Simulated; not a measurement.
# CCl2FSi: results and run times by method

CCl2FSi (SMILES F[Si+]=C(Cl)Cl) has 5 atoms, and is taken here with a charge of +1 and with spin multiplicity 1. A run at the MP2/def2-TZVPP level (188 basis functions) finished in 9.6 s, on 1 thread of an Intel Xeon Platinum 8259CL (Cascade Lake). Every run below took under a minute.

Neighbour distances: C–Cl 1.67 Å, Si–F 1.60 Å, Si–C 2.12 Å. Single points, run with an electronic-structure code. Each one ran with 1 thread of an Intel Xeon Platinum 8259CL (Cascade Lake).

| Method | Basis | Energy (hartree) | Correlation energy (hartree) | HOMO–LUMO gap (eV) | Wall time | Notes |
| --- | --- | --- | --- | --- | --- | --- |
| PBE0 | def2-TZVPD (212 functions) | −1347.04455 | – | 3.58 | 15 s | also forces |
| MP2 | def2-TZVPP (188 functions) | −1345.87216 | −0.85378 | – | 9.6 s | 17 frozen orbitals |
| CCSD(T) | def2-SVP (82 functions) | −1345.12402 | −0.71099 | – | 6.3 s | 17 frozen orbitals |

No ratio to PBE0/def2-TZVPD is drawn for MP2/def2-TZVPP or CCSD(T)/def2-SVP, since the runs differ in settings.

Another geometry was used too. Neighbour distances: C–Cl 1.66 Å, Si–F 1.59 Å, Si–C 1.99 Å. Single point, computed with an electronic-structure code. Settings: def2-SVP (82 functions); no search from other starts. r²SCAN-D4 took 2.4 s on 1 thread of an Intel Xeon Platinum 8259CL (Cascade Lake). Result: energy −1346.86388 hartree, HOMO–LUMO gap 1.73 eV.

The MP2/def2-TZVPP run was launched with `dft run input.yaml --threads 1 --pin off --max-ram 2610MiB --events-out events.jsonl --progress --plain --runs-dir runs`.

Times are wall-clock times, each measured once on a host shared with other jobs, which makes it rough. The times of the program are those of a development build of December 2026. Unless noted, its times include a search for a lower state from other starts. Results belong to these settings; their convergence is not shown here.
